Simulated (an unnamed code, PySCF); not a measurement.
# How long does CCSD(T) take for C4H7NOSSi?

C4H7NOSSi (SMILES COc1csc([SiH3])n1) has 15 atoms, and is taken here as neutral and with spin multiplicity 1. A run at the CCSD(T)/def2-SVP level (155 basis functions) took 3.7 min in the unnamed code, on 2 threads of an AMD EPYC (Zen 3).

Neighbour distances include: C–S 1.72 to 1.75 Å, Si–C 1.89 Å, C–O 1.34 to 1.42 Å, C–N 1.31 to 1.36 Å. Single points, run with the unnamed code. Each run used 2 threads of an AMD EPYC (Zen 3).

| Method | Basis | Energy (hartree) | Correlation energy (hartree) | Wall time | Notes |
| --- | --- | --- | --- | --- | --- |
| MP2 | def2-TZVPP (368 functions) | −972.79847 | −1.37775 | 60 s | 16 frozen orbitals |
| CCSD(T) | def2-SVP (155 functions) | −972.06141 | −1.21072 | 3.7 min | 16 frozen orbitals |

No ratio is drawn from the two times, since the runs differ in settings.

Another geometry was used too. Neighbour distances include: C–S 1.71 to 1.75 Å, Si–C 1.88 Å, C–O 1.35 to 1.41 Å, C–N 1.29 to 1.35 Å. NMR calculation, computed with PySCF 2.14.0 (with in-house routines). Settings: pcSseg-1 (185 functions); density fitting; PBE0. Result: mean C shielding 61.6 ppm, mean H shielding 26.99 ppm, HOMO–LUMO gap 5.28 eV.

Neighbour distances include: C–S 1.71 to 1.75 Å, Si–C 1.88 Å, C–O 1.35 to 1.41 Å, C–N 1.29 to 1.35 Å. Single point, computed with the unnamed code. Settings: def2-SVP (155 functions); no search from other starts. r²SCAN-D4 took 11 s on 2 threads of an AMD EPYC (Zen 3). Result: energy −973.63607 hartree, HOMO–LUMO gap 3.70 eV.

The CCSD(T)/def2-SVP run was launched with `dft run input.yaml --threads 2 --pin off --max-ram 5220MiB --events-out events.jsonl --progress --plain --runs-dir runs`.

Each time is the wall time of a single run on a host shared with other jobs, which makes it rough. The unnamed code was a development build of December 2026, and later builds may differ in speed. Unless noted, its times include a search for a lower state from other starts. The results hold for the settings shown, and need not be converged.
